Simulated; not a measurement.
# How long does r²SCAN take for ZnSiNH4?

ZnSiNH4 has 7 atoms, and is taken here with a charge of +1 and with spin multiplicity 1. A run at the r²SCAN-D4/def2-SVP level (83 basis functions) needed 2.2 s, on 1 thread of an Intel Xeon Platinum 8259CL (Cascade Lake). Every run below took under ten seconds.

Neighbour distances: Si–N 1.59 Å, Zn–H 1.48 to 1.62 Å, Si–H 1.45 Å, N–H 1.01 Å. No bond of normal length joins SiNH2 and ZnH2, which come within 1.97 Å. Single points, computed with an electronic-structure code. Each one ran with 1 thread of an Intel Xeon Platinum 8259CL (Cascade Lake).

| Method | Basis | Energy (hartree) | HOMO–LUMO gap (eV) | Wall time | Notes |
| --- | --- | --- | --- | --- | --- |
| r²SCAN-D4 | def2-SVP (83 functions) | −2125.20469 | 3.89 | 2.2 s | no search from other starts |
| HF | STO-3G (36 functions) | −2098.54435 | – | 0.80 s |  |

No cost ratio is given, since the runs differ in settings.

The r²SCAN-D4/def2-SVP run was launched with `dft run input.yaml --threads 1 --pin off --max-ram 2610MiB --events-out events.jsonl --progress --plain --runs-dir runs`.

Each time is the wall time of a single run on a shared host, where other jobs can slow it. The times of the program are those of a development build of December 2026. Unless noted, its times include a search for a lower state from other starts. Results belong to these settings; their convergence is not shown here.
